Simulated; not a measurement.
# How long does full CI take for AlGe?

AlGe has 2 atoms, and is taken here with a charge of +1 and with spin multiplicity 3, which need not be its ground state. A run at the full CI/cc-pVDZ level (45 basis functions) took 18 s, on 1 thread of an Intel Xeon Platinum 8581C (Emerald Rapids).

Neighbour distances: Al–Ge 2.45 Å. Single points, computed with an electronic-structure code.

| Method | Basis | Energy (hartree) | Correlation energy (hartree) | Wall time | Hardware | Notes |
| --- | --- | --- | --- | --- | --- | --- |
| BLYP | cc-pVDZ (45 functions) | −2319.13548 | – | 3.5 s | 1 thread, Intel Xeon Platinum 8581C (Emerald Rapids) | unrestricted |
| PBE | cc-pVDZ (45 functions) | −2318.61259 | – | 2.3 s | 1 thread, Intel Xeon Platinum 8581C (Emerald Rapids) | unrestricted |
| r²SCAN | cc-pVDZ (45 functions) | −2319.01232 | – | 7.0 s | 1 thread, Intel Xeon Platinum 8581C (Emerald Rapids) | unrestricted; also forces |
| HF | cc-pVDZ (45 functions) | −2316.96344 | – | 2.0 s | 1 thread, Intel Xeon Platinum 8581C (Emerald Rapids) | unrestricted |
| B3LYP | cc-pVDZ (45 functions) | −2319.12534 | – | 7.0 s | 1 thread, Intel Xeon Platinum 8581C (Emerald Rapids) | unrestricted |
| CAM-B3LYP | cc-pVDZ (45 functions) | −2319.17584 | – | 4.9 s | 1 thread, Intel Xeon Platinum 8581C (Emerald Rapids) | unrestricted |
| PBE0 | cc-pVDZ (45 functions) | −2318.68182 | – | 5.5 s | 1 thread, Intel Xeon Platinum 8581C (Emerald Rapids) | unrestricted; also forces |
| B2PLYP | cc-pVDZ (45 functions) | −2318.52710 | – | 4.9 s | 1 thread, Intel Xeon Platinum 8581C (Emerald Rapids) | 19 frozen orbitals; unrestricted |
| MP2 | cc-pVDZ (45 functions) | −2334.57972 | −0.10302 | 2.4 s | 1 thread, Intel Xeon Platinum 8581C (Emerald Rapids) | no frozen orbitals; unrestricted; scalar-relativistic |
| RPA@PBE | cc-pVDZ (45 functions) | −2317.12756 | −0.19729 | 7.0 s | 1 thread, Intel Xeon Platinum 8581C (Emerald Rapids) | 19 frozen orbitals; unrestricted |
| BCCD | cc-pVDZ (45 functions) | −2317.08213 | −0.11869 | 15 s | 1 thread, Intel Xeon Platinum 8581C (Emerald Rapids) | 14 frozen orbitals; unrestricted |
| CCSD(T) | STO-3G (27 functions) | −2307.74850 | −0.05920 | 3.3 s | 1 thread, Arm Neoverse V1 | 14 frozen orbitals; restricted open-shell; density fitting; scalar-relativistic |
| CCSDT | STO-3G (27 functions) | −2290.61034 | −0.06175 | 16 s | 1 thread, Intel Xeon Platinum 8581C (Emerald Rapids) | no frozen orbitals; unrestricted |
| CCSDT(Q) | cc-pVDZ (45 functions) | −2317.07332 | −0.11524 | 23 s | 1 thread, Intel Xeon Platinum 8581C (Emerald Rapids) | 19 frozen orbitals; unrestricted |
| full CI | cc-pVDZ (45 functions) | −2317.07307 | – | 18 s | 1 thread, Intel Xeon Platinum 8581C (Emerald Rapids) | 19 frozen orbitals; restricted open-shell |

No ratio to PBE/cc-pVDZ is drawn for the higher levels, because of different hardware or settings or searches for a lower state. Some correlated runs don't start from the lowest Hartree–Fock determinant. ⟨S²⟩ of the unrestricted determinant reaches 2.37, against 2.00 for a pure spin state. The T1 diagnostic reaches 0.096, so coupled cluster is less dependable here than usual.

The full CI/cc-pVDZ run was launched with `dft run in.yaml --threads 1 --pin off --events-out ev --progress --plain --max-ram 2393MiB`.

Times are wall-clock times, each measured once on a host shared with other jobs, which makes it rough. The program was a development build of December 2026, and later builds may differ in speed. Unless noted, its times include a search for a lower state from other starts. The results hold for the settings shown, and need not be converged.
